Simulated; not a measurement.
# C2HF2MgO: results and run times by method

C2HF2MgO (SMILES O=[C+][CH](F)[Mg][F]) has 7 atoms, and is taken here with a charge of +1 and with spin multiplicity 1. A run at the r²SCAN-D4/def2-SVP level (93 basis functions) needed 2.0 s, on 2 threads of an Intel Xeon at 2.7 GHz.

Neighbour distances include: Mg–F 1.71 Å, Mg–C 2.23 Å, C–F 1.37 Å, C–O 1.12 Å. Single points, computed with an electronic-structure code. Hardware for each run: 2 threads of an Intel Xeon at 2.7 GHz.

| Method | Basis | Energy (hartree) | Wall time | Notes |
| --- | --- | --- | --- | --- |
| r²SCAN-D4 | def2-SVP (93 functions) | −550.99527 | 2.0 s | no search from other starts |
| HF | STO-3G (35 functions) | −542.22278 | 0.24 s |  |

No cost ratio is given, since the runs differ in settings.

The r²SCAN-D4/def2-SVP run was launched with `dft run input.yaml --threads 2 --pin off --max-ram 4350MiB --events-out events.jsonl --progress --plain --runs-dir runs`.

Each time is the wall time of a single run on a host shared with other jobs, which makes it rough. The program was a development build of December 2026, and later builds may differ in speed. Unless noted, its times include a search for a lower state from other starts. Results belong to these settings; their convergence is not shown here.
